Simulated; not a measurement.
# How long does r²SCAN take for C4H7AlFN?

C4H7AlFN (SMILES FC=CCC#[N+][AlH3-]) has 14 atoms, and is taken here as neutral and with spin multiplicity 1. A run at the r²SCAN-D4/def2-SVP level (137 basis functions) finished in 1.7 s, on 4 threads of an Arm Neoverse V1. Every run below took under ten seconds.

Neighbour distances include: Al–N 2.00 Å, C–F 1.34 Å, C–N 1.15 Å, C–C 1.32 to 1.51 Å. Single points, run with an electronic-structure code. Hardware for each run: 4 threads of an Arm Neoverse V1.
- r²SCAN-D4 (def2-SVP, 137 functions; no search from other starts): 1.7 s; energy −553.08940 hartree
- HF (STO-3G, 46 functions): 0.16 s; energy −544.40581 hartree

No cost ratio is given, since the runs differ in settings.

The r²SCAN-D4/def2-SVP run was launched with `dft run input.yaml --threads 4 --pin off --max-ram 7830MiB --events-out events.jsonl --progress --plain --runs-dir runs`.

Times are wall-clock times, each measured once on a shared host, where other jobs can slow it. The program was a development build of December 2026, and later builds may differ in speed. Unless noted, its times include a search for a lower state from other starts. Results belong to these settings; their convergence is not shown here.
